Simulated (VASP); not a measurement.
# What PBE and r²SCAN cost for YNiSb2

The system is a crystal of composition YNiSb2. A run at the r²SCAN level (8 atoms, 8×8×5 k mesh) took 30 min in VASP, with 1 MPI rank on an AMD EPYC (Zen 5).

Cell: 8 atoms, space group Cmcm, edges of 4.431, 5.791 and 7.497 Å, angles of 90°, 90° and 67.5°, 22.22 Å³ per atom. Single point with forces and stress, run with VASP 6.6.1. Settings: plane waves to 600 eV with PAW (Ni, Sb, Y_sv); an 8×8×5 k mesh; no spin polarisation. PBE+U (U = 5.32 eV on Ni) took 13 min with 1 MPI rank on an Intel Xeon Platinum 8375C (Ice Lake). Result: no gap, pressure −1.5 GPa, largest force 0.373 eV/Å.

Another cell: 8 atoms, space group Cmcm, edges of 4.450, 5.852 and 7.131 Å, angles of 90°, 90° and 67.7°, 21.47 Å³ per atom. Single point with forces, stress and fields on a grid, computed with VASP 6.6.1. Settings: plane waves to 520 eV with PAW (Ni, Sb, Y_sv); an 8×8×5 k mesh; no spin polarisation. r²SCAN took 30 min with 1 MPI rank on an AMD EPYC (Zen 5). Result: no gap, pressure 2.2 GPa, largest force 1.229 eV/Å.

The forces show that the atoms are well away from equilibrium. The time of r²SCAN includes a first step with PBE, which took 7.4 min.

Each step of the r²SCAN run was launched with `mpirun -np 1 vasp_std > vasp.out`.

Each time is the wall time of a single run on a shared host, where other jobs can slow it. The results hold for the settings shown, and need not be converged.
